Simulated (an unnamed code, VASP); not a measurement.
# Timings for ScBr3: PBE and r²SCAN

The system is a crystal of composition ScBr3. A relaxation of cell and atoms at the r²SCAN+rVV10 level (4 atoms, 6×6×6 k mesh) needed 8.8 min in VASP, with 1 MPI rank on an Intel Xeon (Emerald Rapids).

Starting cell: 4 atoms, space group Fm-3m, edges of 5.009 Å, angles of 60°, 22.22 Å³ per atom. Relaxation of cell and atoms, computed with VASP 6.6.1. Settings: plane waves to 550 eV with PAW (Br, Sc_sv); a 6×6×6 k mesh; no spin polarisation. r²SCAN+rVV10 took 8.8 min with 1 MPI rank on an Intel Xeon (Emerald Rapids). Result: relaxed volume 23.12 Å³/atom, gap 0.93 eV.

The time of r²SCAN+rVV10 includes a first relaxation with PBE, which took 53 s.

Starting cell: 4 atoms, space group Fm-3m, edges of 5.548 Å, angles of 60°, 30.19 Å³ per atom. Relaxation of cell and atoms, run with the unnamed code. Settings: plane waves to 420 eV with PAW; a 3×3×3 k mesh; no spin polarisation; PBE. Result: relaxed volume 23.70 Å³/atom, gap 0.86 eV.

Each step of the r²SCAN+rVV10 run was launched with `mpirun -np 1 vasp_std > vasp.out`.

Times are wall-clock times, each measured once on a host shared with other jobs, which makes it rough. Gaps are read on the k mesh, which can miss the band edges. Results belong to these settings; their convergence is not shown here.
